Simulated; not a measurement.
CH5AlCl2O: results and run times by method

CH5AlCl2O (SMILES [CH3][Al-]([OH2+])([Cl])[Cl]) has 10 atoms, and is taken here as neutral and with spin multiplicity 1. A run at the CCSD(T)/def2-TZVPP level (258 basis functions) needed 2.1 min, on 4 threads of an Arm Neoverse V2. Every run below took under five minutes.

Neighbour distances include: Al–Cl 2.14 Å, Al–O 1.98 Å, Al–C 1.93 Å, O–H 0.97 Å. Single points, run with an electronic-structure code. Hardware for each run: 4 threads of an Arm Neoverse V2.

Method        Basis                       Energy (hartree)  Correlation energy (hartree)  HOMO–LUMO gap (eV)  Dipole (D)  Wall time  Notes
LDA           def2-TZVPP (258 functions)  −1274.48845       –                             5.50                –           1.6 s
BLYP-D4       def2-TZVPP (258 functions)  −1279.41856       –                             5.33                –           2.0 s
B97M-V        def2-TZVPP (258 functions)  −1279.13427       –                             6.12                –           8.0 s
r²SCAN-D4     def2-TZVPP (258 functions)  −1279.30674       –                             6.43                4.16        4.2 s      also forces
CAM-B3LYP-D4  def2-TZVPP (258 functions)  −1279.44494       –                             9.86                –           3.4 s
HSE06-D4      def2-TZVPP (258 functions)  −1278.88168       –                             6.94                –           3.3 s
PBE0-D4       def2-TZVPP (258 functions)  −1278.90966       –                             7.71                –           3.1 s
B2PLYP        def2-TZVPP (258 functions)  −1278.98778       –                             –                   –           4.6 s      17 frozen orbitals
MP2           def2-QZVPP (474 functions)  −1277.85356       −0.97135                      –                   –           17 s       17 frozen orbitals
RPA@PBE       def2-TZVPP (258 functions)  −1278.24533       −1.45568                      –                   –           4.5 s      17 frozen orbitals
CCSD(T)       def2-TZVPP (258 functions)  −1277.82565       −0.98162                      –                   –           2.1 min    17 frozen orbitals

On like hardware and at like settings, B2PLYP/def2-TZVPP took about 2.8 times as long as LDA/def2-TZVPP, RPA@PBE/def2-TZVPP about 2.8 times and CCSD(T)/def2-TZVPP about 78 times. No ratio to LDA/def2-TZVPP is drawn for r²SCAN-D4/def2-TZVPP or MP2/def2-QZVPP, since the runs differ in settings.

The CCSD(T)/def2-TZVPP run was launched with:
    dft run in.yaml --threads 4 --pin off --events-out ev --progress --plain --max-ram 10444MiB

Each time is the wall time of a single run on a shared host, where other jobs can slow it. The times of the program are those of a development build of December 2026. Unless noted, its times include a search for a lower state from other starts. Results belong to these settings; their convergence is not shown here.
